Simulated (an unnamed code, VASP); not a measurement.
# What r²SCAN cost for CaMgH4

The system is a crystal of composition CaMgH4. A relaxation of cell and atoms at the r²SCAN+rVV10 level (6 atoms, 8×8×8 k mesh) needed 96 s in the unnamed code, on 2 threads of an Intel Xeon Platinum 8259CL (Cascade Lake).

Starting cell: 6 atoms, space group I-4, edges of 4.786 Å, angles of 96.3°, 96.3° and 141.2°, 10.80 Å³ per atom. Relaxation of cell and atoms, run with the unnamed code. Settings: plane waves to 500 eV with PAW; an 8×8×8 k mesh; no spin polarisation. r²SCAN+rVV10 took 96 s on 2 threads of an Intel Xeon Platinum 8259CL (Cascade Lake). Result: relaxed volume 11.28 Å³/atom, gap 2.91 eV.

The cell is the same as at the start above. Single point with forces and stress, run with VASP 6.6.1. Settings: plane waves to 600 eV with PAW (Ca_sv, H, Mg); a 6×6×6 k mesh; no spin polarisation; PBEsol. Result: gap 2.29 eV, pressure 0.1 GPa, largest force 0.007 eV/Å.

The r²SCAN+rVV10 run was launched with `dft run input.yaml --threads 2 --pin off --max-ram 2211MiB --backend cpu --events-out ev --progress --plain --runs-dir out`.

Each time is the wall time of a single run on a shared host, where other jobs can slow it. The unnamed code was a development build of December 2026, and later builds may differ in speed. Gaps are read on the k mesh, which can miss the band edges. Results belong to these settings; their convergence is not shown here.
